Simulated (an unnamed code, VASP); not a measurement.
# NbS2Br2 at 2 levels of theory: results, times and hardware

The system is a crystal of composition NbS2Br2. A relaxation of cell and atoms at the r²SCAN+rVV10 level (10 atoms, 4×4×4 k mesh) took 6.2 min in the unnamed code, on 4 threads of an Intel Xeon at 2.5 GHz (Skylake/Cascade Lake).

Starting cell: 10 atoms, space group C2/m, edges of 6.517, 6.517 and 7.206 Å, angles of 99.2°, 99.2° and 119.7°, 25.21 Å³ per atom. Relaxation of cell and atoms, computed with the unnamed code. Settings: plane waves to 500 eV with PAW; a 4×4×4 k mesh; no spin polarisation. r²SCAN+rVV10 took 6.2 min on 4 threads of an Intel Xeon at 2.5 GHz (Skylake/Cascade Lake). Result: relaxed volume 24.32 Å³/atom, gap 1.63 eV.

The cell is the same as at the start above. Single point with forces and stress, run with VASP 6.6.1. Settings: plane waves to 500 eV with PAW (Br, Nb_sv, S); a 6×6×4 k mesh; no spin polarisation; PBEsol with 1 MPI rank on an Intel Xeon (Emerald Rapids). Result: gap 1.37 eV, pressure −0.2 GPa, largest force 0.141 eV/Å.

The r²SCAN+rVV10 run was launched with `dft run input.yaml --threads 4 --pin off --max-ram 4608MiB --backend cpu --events-out ev --progress --plain --runs-dir out`.

Each time is the wall time of a single run on a shared host, where other jobs can slow it. The unnamed code was a development build of December 2026, and later builds may differ in speed. Gaps are read on the k mesh, which can miss the band edges. The results hold for the settings shown, and need not be converged.
